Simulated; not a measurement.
# How long does r²SCAN take for C4H12N2?

C4H12N2 (SMILES CNC(C)(C)N) has 18 atoms, and is taken here as neutral and with spin multiplicity 1. A run at the r²SCAN-D4/def2-SVP level (144 basis functions) finished in 6.3 s, on 2 threads of an AMD EPYC (Zen 3). Every run below took under ten seconds.

Neighbour distances: C–N 1.45 to 1.47 Å, C–C 1.53 to 1.54 Å, N–H 1.01 to 1.02 Å, C–H 1.09 to 1.10 Å. Single points, computed with an electronic-structure code. Each one ran with 2 threads of an AMD EPYC (Zen 3).

| Method | Basis | Energy (hartree) | Wall time | Notes |
| --- | --- | --- | --- | --- |
| r²SCAN-D4 | def2-SVP (144 functions) | −268.78308 | 6.3 s | no search from other starts |
| HF | STO-3G (42 functions) | −264.08586 | 0.81 s |  |

No ratio is drawn from the two times, since the runs differ in settings.

The r²SCAN-D4/def2-SVP run was launched with `dft run input.yaml --threads 2 --pin off --max-ram 4350MiB --events-out events.jsonl --progress --plain --runs-dir runs`.

Times are wall-clock times, each measured once on a host shared with other jobs, which makes it rough. The program was a development build of December 2026, and later builds may differ in speed. Unless noted, its times include a search for a lower state from other starts. Results belong to these settings; their convergence is not shown here.
